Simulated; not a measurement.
# What r²SCAN and CCSD(T) cost for C3H8AlGa

C3H8AlGa has 13 atoms, and is taken here as neutral and with spin multiplicity 1. A run at the CCSD(T)/def2-SVP level (132 basis functions) took 25 s, on 2 threads of an Arm Neoverse V1. Every run below took under a minute.

Neighbour distances include: Ga–Al 2.79 Å, Al–C 2.01 Å, C–C 1.37 to 1.46 Å, Al–H 1.59 to 1.71 Å. Single points, run with an electronic-structure code. Each one ran with 2 threads of an Arm Neoverse V1.
- PBE0 (def2-SVPD, 186 functions; also forces): 9.0 s; energy −2285.47502 hartree, HOMO–LUMO gap 4.68 eV, dipole 1.82 D
- MP2 (def2-TZVPP, 295 functions; 17 frozen orbitals): 12 s; energy −2284.26573 hartree, correlation energy −0.82354 hartree
- CCSD(T) (def2-SVP, 132 functions; 17 frozen orbitals): 25 s; energy −2283.75773 hartree, correlation energy −0.77929 hartree

No ratio to PBE0/def2-SVPD is drawn for MP2/def2-TZVPP or CCSD(T)/def2-SVP, since the runs differ in settings.

Another geometry was used too. Neighbour distances include: Ga–Al 2.99 Å, Al–C 2.10 Å, C–C 1.37 to 1.42 Å, Al–H 1.55 to 1.65 Å. Single point, run with an electronic-structure code. Settings: def2-SVP (132 functions); no search from other starts. r²SCAN-D4 took 3.3 s on 2 threads of an Arm Neoverse V1. Result: energy −2285.85893 hartree.

The CCSD(T)/def2-SVP run was launched with `dft run input.yaml --threads 2 --pin off --max-ram 4350MiB --events-out events.jsonl --progress --plain --runs-dir runs`.

Each time is the wall time of a single run on a host shared with other jobs, which makes it rough. The program was a development build of December 2026, and later builds may differ in speed. Unless noted, its times include a search for a lower state from other starts. Results belong to these settings; their convergence is not shown here.
